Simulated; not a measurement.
# The cost of calculations on HfSi7O16

The system is a supercell of composition HfSi7O16. A run at the HSE06 level (24 atoms, 1×1×1 shifted k mesh) needed 12 s, on 8 threads of an Arm Neoverse V2, building on an earlier run. Every run below took under a minute.

Cell: 24 atoms, edges of 8.726, 8.726 and 7.186 Å, angles of 65.7°, 65.7° and 48.6°, 15.27 Å³ per atom. Single points with forces, run with an electronic-structure code. Settings: a 1×1×1 shifted k mesh; no spin polarisation. Each one ran with 8 threads of an Arm Neoverse V2.
- PBE (plane waves to 550 eV with PAW (an earlier set)): 2.1 s; gap 5.91 eV, largest force 0.015 eV/Å
- r²SCAN (plane waves to 500 eV with PAW (an earlier set)): 3.0 s; gap 6.50 eV, largest force 0.392 eV/Å
- HSE06 (plane waves to 420 eV with PAW (an earlier set); started from an earlier run; also populations and analysis of states): 12 s; gap 7.66 eV, largest force 0.459 eV/Å

No ratio to PBE is drawn for r²SCAN or HSE06, since the runs differ in settings.

The HSE06 run was launched with `dft run input.yaml --threads 8 --pin off --max-ram 19783MiB --backend cpu --events-out ev --progress --plain --runs-dir out`.

Each time is the wall time of a single run on a shared host, where other jobs can slow it. The times of the program are those of a development build of December 2026. Gaps lie between the cell's highest filled and lowest empty level on the k mesh. The 1×1×1 mesh is coarse, and a denser one would cost more. The results hold for the settings shown, and need not be converged.
